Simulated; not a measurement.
# How long does CCSD(T) take for SiPNH2?

SiPNH2 (SMILES [Si]=NP) has 5 atoms, and is taken here as neutral and with spin multiplicity 1. A run at the CCSD(T)/def2-TZVPP level (143 basis functions) took 31 s, on 1 thread of an Intel Xeon at 2.5 GHz (Skylake/Cascade Lake).

Neighbour distances: P–N 1.70 Å, Si–N 1.58 Å, P–H 1.44 Å. Single points, run with an electronic-structure code. Each one ran with 1 thread of an Intel Xeon at 2.5 GHz (Skylake/Cascade Lake).

| Method | Basis | Energy (hartree) | Correlation energy (hartree) | HOMO–LUMO gap (eV) | Dipole (D) | Wall time | Notes |
| --- | --- | --- | --- | --- | --- | --- | --- |
| PBE0 | def2-TZVPD (141 functions) | −686.50375 | – | 4.86 | 1.38 | 8.7 s | also forces |
| CCSD(T) | def2-TZVPP (143 functions) | −685.81256 | −0.50492 | – | – | 31 s | 11 frozen orbitals |

No cost ratio is given, since the runs differ in settings.

Another geometry was used too. Neighbour distances: P–N 1.66 Å, Si–N 1.60 Å, P–H 1.42 Å. Single point, run with an electronic-structure code. Settings: def2-SVP (60 functions); no search from other starts. r²SCAN-D4 took 4.3 s on 1 thread of an Intel Xeon at 2.5 GHz (Skylake/Cascade Lake). Result: energy −686.44690 hartree.

A busy host probably lengthened the run of r²SCAN-D4.

The CCSD(T)/def2-TZVPP run was launched with `dft run input.yaml --threads 1 --pin off --max-ram 2610MiB --events-out events.jsonl --progress --plain --runs-dir runs`.

Times are wall-clock times, each measured once on a shared host, where other jobs can slow it. The program was a development build of December 2026, and later builds may differ in speed. Unless noted, its times include a search for a lower state from other starts. Results belong to these settings; their convergence is not shown here.
